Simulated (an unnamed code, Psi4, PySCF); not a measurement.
# The cost of calculations on BSiH5O3

BSiH5O3 (SMILES OB(O)O[SiH3]) has 10 atoms, and is taken here as neutral and with spin multiplicity 1. A run at the CCSD(T)/def2-TZVPP level (236 basis functions) took 2.1 min in the unnamed code, on 4 threads of an Arm Neoverse V1.

Neighbour distances: Si–O 1.65 Å, B–O 1.36 to 1.37 Å, Si–H 1.48 Å, O–H 0.96 Å. Single points, computed with the unnamed code. Hardware for each run: 4 threads of an Arm Neoverse V1.

| Method | Basis | Energy (hartree) | Correlation energy (hartree) | HOMO–LUMO gap (eV) | Dipole (D) | Wall time | Notes |
| --- | --- | --- | --- | --- | --- | --- | --- |
| BLYP-D4 | def2-TZVPP (236 functions) | −543.30490 | – | 6.73 | – | 1.9 s |  |
| revPBE-D4 | def2-TZVPP (236 functions) | −543.21105 | – | 6.82 | – | 1.8 s |  |
| B97M-V | def2-TZVPP (236 functions) | −543.21468 | – | 7.38 | – | 7.5 s |  |
| r²SCAN-D4 | def2-TZVPP (236 functions) | −543.19470 | – | 7.64 | 0.83 | 4.4 s | also forces |
| HSE06-D4 | def2-TZVPP (236 functions) | −542.93067 | – | 8.32 | – | 2.6 s |  |
| PBE0-D4 | def2-TZVPP (236 functions) | −542.94948 | – | 9.09 | – | 2.5 s |  |
| r²SCANh-D4 | def2-TZVPP (236 functions) | −543.17974 | – | 8.46 | – | 4.2 s |  |
| PBE-QIDH | def2-TZVPP (236 functions) | −542.83180 | – | – | – | 4.5 s | 9 frozen orbitals |
| MP2 | def2-QZVPP (448 functions) | −542.48824 | −1.00372 | – | – | 18 s | 9 frozen orbitals |
| RPA@PBE | def2-TZVPP (236 functions) | −542.88064 | −1.48026 | – | – | 4.7 s | 9 frozen orbitals |
| CCSD(T) | def2-TZVPP (236 functions) | −542.45348 | −0.99066 | – | – | 2.1 min | 9 frozen orbitals |

With matching settings and hardware, PBE-QIDH/def2-TZVPP took about 2.3 times as long as BLYP-D4/def2-TZVPP, RPA@PBE/def2-TZVPP about 2.5 times and CCSD(T)/def2-TZVPP about 66 times. No ratio to BLYP-D4/def2-TZVPP is drawn for r²SCAN-D4/def2-TZVPP or MP2/def2-QZVPP, since the runs differ in settings.

Another geometry was used too. Neighbour distances: Si–O 1.67 Å, B–O 1.36 to 1.37 Å, Si–H 1.49 Å, O–H 0.96 Å. NMR calculations, computed with PySCF 2.14.0 (with in-house routines). Settings: pcSseg-2 (257 functions); density fitting. Each run used 1 thread of an Arm Neoverse V2.

| Method | Mean H shielding (ppm) | HOMO–LUMO gap (eV) |
| --- | --- | --- |
| PBE | 26.93 | 6.62 |
| PBE0 | 27.06 | 8.92 |

Another geometry was used too. Neighbour distances: Si–O 1.64 Å, B–O 1.36 to 1.38 Å, Si–H 1.48 to 1.49 Å, O–H 0.96 Å. Single points, run with Psi4 1.11. Settings: density fitting. Each run used 2 threads of an AMD EPYC 7R43 (Zen 3).

| Method | Basis | Energy (hartree) | Correlation energy (hartree) | HOMO–LUMO gap (eV) | Dipole (D) | Notes |
| --- | --- | --- | --- | --- | --- | --- |
| PBE-D4 | def2-TZVPP (236 functions) | −542.90734 | – | 6.53 | 2.42 |  |
| r²SCAN-D4 | def2-TZVPP (236 functions) | −543.19019 | – | 7.38 | 2.48 |  |
| ωB97M-V | def2-TZVPP (236 functions) | −543.24202 | – | 12.97 | 2.56 |  |
| MP2 | def2-QZVPP (448 functions) | −542.48291 | −1.00439 | – | – | 9 frozen orbitals; density fitting for correlation |
| CCSD(T) | def2-TZVPP (236 functions) | −542.44911 | −0.99240 | – | – | 9 frozen orbitals; density fitting for correlation |

No ratio to PBE-D4/def2-TZVPP is drawn for the higher levels, since the runs differ in settings.

The CCSD(T)/def2-TZVPP (unnamed code) run was launched with `dft run in.yaml --threads 4 --pin off --events-out ev --progress --plain --max-ram 10444MiB`.

Each time is the wall time of a single run on a host shared with other jobs, which makes it rough. The unnamed code was a development build of December 2026, and later builds may differ in speed. Unless noted, its times include a search for a lower state from other starts. The results hold for the settings shown, and need not be converged.
